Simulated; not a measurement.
# Timings for CH7ClGeO2Si: PBE, CCSD(T) and more

CH7ClGeO2Si (SMILES [OH][GeH2][CH2][SiH](O)Cl) has 13 atoms, and is taken here as neutral and with spin multiplicity 1. A run at the CCSD(T)/def2-TZVPP level (323 basis functions) finished in 13 s, on one NVIDIA H100 GPU and 2 threads of an AMD EPYC 7R13 (Zen 3). Every run below took under a minute.

Neighbour distances include: Ge–O 1.80 Å, Ge–C 1.94 Å, Si–Cl 2.06 Å, Si–O 1.63 Å. Single points, run with an electronic-structure code. Each one ran with one NVIDIA H100 GPU and 2 threads of an AMD EPYC 7R13 (Zen 3).

| Method | Basis | Energy (hartree) | Correlation energy (hartree) | HOMO–LUMO gap (eV) | Dipole (D) | Wall time | Notes |
| --- | --- | --- | --- | --- | --- | --- | --- |
| PBE-D4 | def2-TZVPP (323 functions) | −3018.85483 | – | 5.88 | 4.23 | 5.5 s | also forces |
| r²SCAN-D4 | def2-TZVPP (323 functions) | −3019.56270 | – | 6.63 | 4.34 | 4.9 s | also forces |
| PBE0-D4 | def2-TZVPP (323 functions) | −3018.98454 | – | 8.12 | – | 4.5 s |  |
| ωB97M-V | def2-TZVPP (323 functions) | −3019.49211 | – | 11.99 | 4.43 | 10 s | also forces |
| ωB97X-V | def2-TZVPP (323 functions) | −3019.35689 | – | 12.47 | – | 11 s |  |
| B2PLYP | def2-TZVPP (323 functions) | −3018.96774 | – | – | – | 6.5 s | 22 frozen orbitals |
| MP2 | def2-QZVPP (610 functions) | −3017.37661 | −1.57249 | – | – | 6.5 s | 22 frozen orbitals |
| CCSD(T) | def2-TZVPP (323 functions) | −3017.05182 | −1.32093 | – | – | 13 s | 22 frozen orbitals |

No ratio to PBE-D4/def2-TZVPP is drawn for the higher levels, because of different settings or a GPU on a shared host.

The CCSD(T)/def2-TZVPP run was launched with `dft run in.yaml --threads 2 --pin off --events-out ev --progress --plain --max-ram 32768MiB --backend cuda --devices 0, --max-vram 18GiB`.

Times are wall-clock times, each measured once on a shared host, where other jobs can slow it. Other jobs may have used the GPU too. The program was a development build of December 2026, and later builds may differ in speed. Unless noted, its times include a search for a lower state from other starts. Results belong to these settings; their convergence is not shown here.
